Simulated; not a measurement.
Timings for Si2H5O3F: BLYP, CCSD(T) and more

Si2H5O3F (SMILES O[Si](O)(F)O[SiH3]) has 11 atoms, and is taken here as neutral and with spin multiplicity 1. A run at the CCSD(T)/def2-TZVPP level (278 basis functions) took 6.6 min, on 4 threads of an Arm Neoverse V1. Every run below took under ten minutes.

Neighbour distances: Si–F 1.59 Å, Si–O 1.61 to 1.64 Å, Si–H 1.48 Å, O–H 0.96 Å. Single points, computed with an electronic-structure code. Hardware for each run: 4 threads of an Arm Neoverse V1.

Method        Basis                       Energy (hartree)  Correlation energy (hartree)  HOMO–LUMO gap (eV)  Dipole (D)  Wall time  Notes
BLYP-D4       def2-TZVPP (278 functions)  −907.92174        –                             6.61                –           3.1 s
revPBE-D4     def2-TZVPP (278 functions)  −907.73026        –                             6.70                –           2.6 s
B97M-V        def2-TZVPP (278 functions)  −907.70531        –                             7.31                –           12 s
r²SCAN-D4     def2-TZVPP (278 functions)  −907.76061        –                             7.53                1.29        7.0 s      also forces
CAM-B3LYP-D4  def2-TZVPP (278 functions)  −907.89703        –                             11.36               –           5.5 s
HSE06-D4      def2-TZVPP (278 functions)  −907.35254        –                             8.26                –           4.7 s
PBE0-D4       def2-TZVPP (278 functions)  −907.38015        –                             9.04                –           4.7 s
PBE-QIDH      def2-TZVPP (278 functions)  −907.17493        –                             –                   –           8.0 s      14 frozen orbitals
MP2           def2-QZVPP (518 functions)  −906.61567        −1.29706                      –                   –           43 s       14 frozen orbitals
RPA@PBE       def2-TZVPP (278 functions)  −907.07124        −1.86835                      –                   –           7.5 s      14 frozen orbitals
CCSD(T)       def2-TZVPP (278 functions)  −906.54482        −1.26205                      –                   –           6.6 min    14 frozen orbitals

At the same numerical settings on the same kind of machine, PBE-QIDH/def2-TZVPP took about 2.6 times as long as BLYP-D4/def2-TZVPP, RPA@PBE/def2-TZVPP about 2.4 times and CCSD(T)/def2-TZVPP about 130 times. No ratio to BLYP-D4/def2-TZVPP is drawn for r²SCAN-D4/def2-TZVPP or MP2/def2-QZVPP, since the runs differ in settings.

The CCSD(T)/def2-TZVPP run was launched with:
    dft run in.yaml --threads 4 --pin off --events-out ev --progress --plain --max-ram 10444MiB

Each time is the wall time of a single run on a shared host, where other jobs can slow it. The times of the program are those of a development build of December 2026. Unless noted, its times include a search for a lower state from other starts. Results belong to these settings; their convergence is not shown here.
